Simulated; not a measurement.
# Li5Al5 at 8 levels of theory: results, times and hardware

Li5Al5 has 10 atoms, and is taken here with a charge of +1 and with spin multiplicity 2. A run at the CCSD(T)/def2-SVP level (135 basis functions) needed 39 s, on 4 threads of an Arm Neoverse V2, building on an earlier run. Every run below took under a minute.

Neighbour distances: Al–Al 2.56 to 2.80 Å, Li–Al 2.60 to 2.94 Å. Single points, run with an electronic-structure code. Settings: unrestricted; no search from other starts. Each one ran with 4 threads of an Arm Neoverse V2.

| Method | Basis | Energy (hartree) | Correlation energy (hartree) | Wall time | Notes |
| --- | --- | --- | --- | --- | --- |
| LDA | def2-TZVP (255 functions) | −1243.85724 | – | 3.8 s | started from an earlier run |
| PBE-D4 | def2-TZVP (255 functions) | −1248.97417 | – | 9.0 s | started from an earlier run; also forces |
| r²SCAN-D4 | def2-TZVP (255 functions) | −1249.58265 | – | 25 s | started from an earlier run |
| HF | STO-3G (70 functions) | −1231.84026 | – | 0.70 s |  |
| PBE0-D4 | def2-TZVP (255 functions) | −1249.08880 | – | 20 s | started from an earlier run |
| PBE-QIDH | def2-TZVP (255 functions) | −1248.64136 | – | 52 s | 25 frozen orbitals; started from an earlier run |
| MP2 | def2-TZVP (255 functions) | −1247.34060 | −0.61254 | 12 s | 25 frozen orbitals; started from an earlier run |
| CCSD(T) | def2-SVP (135 functions) | −1246.74878 | −0.46909 | 39 s | 25 frozen orbitals; started from an earlier run |

No ratio to PBE-D4/def2-TZVP is drawn for the higher levels, since the runs differ in settings. ⟨S²⟩ of the unrestricted determinant reaches 1.79, against 0.75 for a pure spin state. The T1 diagnostic reaches 0.072, so coupled cluster is less dependable here than usual.

The CCSD(T)/def2-SVP run was launched with `dft run in.yaml --threads 4 --pin off --events-out ev --progress --plain --max-ram 4787MiB`.

Times are wall-clock times, each measured once on a host shared with other jobs, which makes it rough. The program was a development build of December 2026, and later builds may differ in speed. The results hold for the settings shown, and need not be converged.
